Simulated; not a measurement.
# The cost of calculations on BSiH4SeI

BSiH4SeI (SMILES [SiH3]B([SeH])I) has 8 atoms, and is taken here as neutral and with spin multiplicity 3, which need not be its ground state. A run at the LC-ωPBE/def2-SVPD level (152 basis functions) finished in 28 s, on 4 threads of an Arm Neoverse V1.

Neighbour distances include: B–I 2.13 Å, B–Se 1.91 Å, B–Si 2.00 Å, Se–H 1.47 Å. Single points, run with an electronic-structure code. Settings: unrestricted; core potential. Each one ran with 4 threads of an Arm Neoverse V1.
- LC-ωPBE (def2-SVPD, 152 functions): 28 s; energy −3015.08098 hartree
- ωB97X (def2-mTZVP, 125 functions; also forces): 54 s; energy −3015.88374 hartree, dipole 1.01 D

No cost ratio is given, since the runs differ in settings.

The LC-ωPBE/def2-SVPD run was launched with `dft run in.yaml --threads 4 --pin off --events-out ev --progress --plain --max-ram 10444MiB`.

Each time is the wall time of a single run on a shared host, where other jobs can slow it. The times of the program are those of a development build of December 2026. Unless noted, its times include a search for a lower state from other starts. The results hold for the settings shown, and need not be converged.
